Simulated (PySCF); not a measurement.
C5H5NO: results and run times by method

C5H5NO (SMILES CC(=O)C=CC#N) has 12 atoms, and is taken here as neutral and with spin multiplicity 1. An NMR calculation at the PBE0/ANO-RCC-VDZP level (123 basis functions) needed 18 s in PySCF, on 1 thread of an Arm Neoverse V2.

Neighbour distances: C–O 1.21 Å, C–N 1.15 Å, C–C 1.34 to 1.50 Å, C–H 1.08 to 1.09 Å. NMR calculations, run with PySCF 2.14.0 (with in-house routines). Settings: density fitting.

Method   Basis                         Mean C shielding (ppm)  Mean H shielding (ppm)  HOMO–LUMO gap (eV)  Wall time  Hardware                   Notes
HCTH407  6-31G-J (104 functions)       68.4                    28.77                   2.64                21 s       1 thread, Arm Neoverse V1  also fields on a grid
PBE0     ANO-RCC-VDZP (123 functions)  69.5                    27.54                   5.10                18 s       1 thread, Arm Neoverse V2

No ratio is drawn from the two times, since the runs differ in hardware and settings.

Times are wall-clock times, each measured once on a host shared with other jobs, which makes it rough. Results belong to these settings; their convergence is not shown here.
